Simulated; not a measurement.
Timings for Be10O10: PBE and PBE0

Be10O10 has 20 atoms, and is taken here with a charge of +1 and with spin multiplicity 2. A run at the PBE0-D4/def2-SVP level (230 basis functions) took 2.8 min, on 4 threads of an Arm Neoverse V1. Every run below took under five minutes.

Neighbour distances: Be–O 1.55 to 1.63 Å, Be–Be 2.05 to 2.07 Å. Single points, computed with an electronic-structure code. Settings: def2-SVP (230 functions); unrestricted; no search from other starts. Hardware for each run: 4 threads of an Arm Neoverse V1.

Method   Energy (hartree)  Wall time  Notes
PBE-D4   −898.91372        88 s       started from an earlier run
PBE0-D4  −898.90921        2.8 min

No cost ratio is given, since the runs differ in settings.

The PBE0-D4 run was launched with:
    dft run in.yaml --threads 4 --pin off --events-out ev --progress --plain --max-ram 6963MiB

Times are wall-clock times, each measured once on a shared host, where other jobs can slow it. The times of the program are those of a development build of December 2026. The results hold for the settings shown, and need not be converged.
